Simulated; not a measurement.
# The cost of calculations on MoN4H6

MoN4H6 has 11 atoms, and is taken here as neutral and with spin multiplicity 3, which need not be its ground state. A run at the CCSD(T)/def2-SVP level (117 basis functions) needed 3.0 min, on 2 threads of an Arm Neoverse V1. Every run below took under five minutes.

Neighbour distances: Mo–N 1.82 to 1.94 Å, N–N 1.23 Å, Mo–H 1.67 Å, N–H 1.02 to 1.04 Å. Single points, run with an electronic-structure code. Settings: unrestricted; core potential. Each one ran with 2 threads of an Arm Neoverse V1.

| Method | Basis | Energy (hartree) | Correlation energy (hartree) | Wall time | Notes |
| --- | --- | --- | --- | --- | --- |
| MP2 | def2-TZVPP (264 functions) | −290.20258 | −1.31959 | 91 s | 4 frozen orbitals |
| CCSD(T) | def2-SVP (117 functions) | −289.67103 | −1.08401 | 3.0 min | 4 frozen orbitals |

No cost ratio is given, since the runs differ in settings. ⟨S²⟩ of the unrestricted determinant reaches 2.53, against 2.00 for a pure spin state. The T1 diagnostic reaches 0.046, so coupled cluster is less dependable here than usual.

The CCSD(T)/def2-SVP run was launched with `dft run input.yaml --threads 2 --pin off --max-ram 5220MiB --events-out events.jsonl --progress --plain --runs-dir runs`.

Times are wall-clock times, each measured once on a host shared with other jobs, which makes it rough. The program was a development build of December 2026, and later builds may differ in speed. Unless noted, its times include a search for a lower state from other starts. The results hold for the settings shown, and need not be converged.
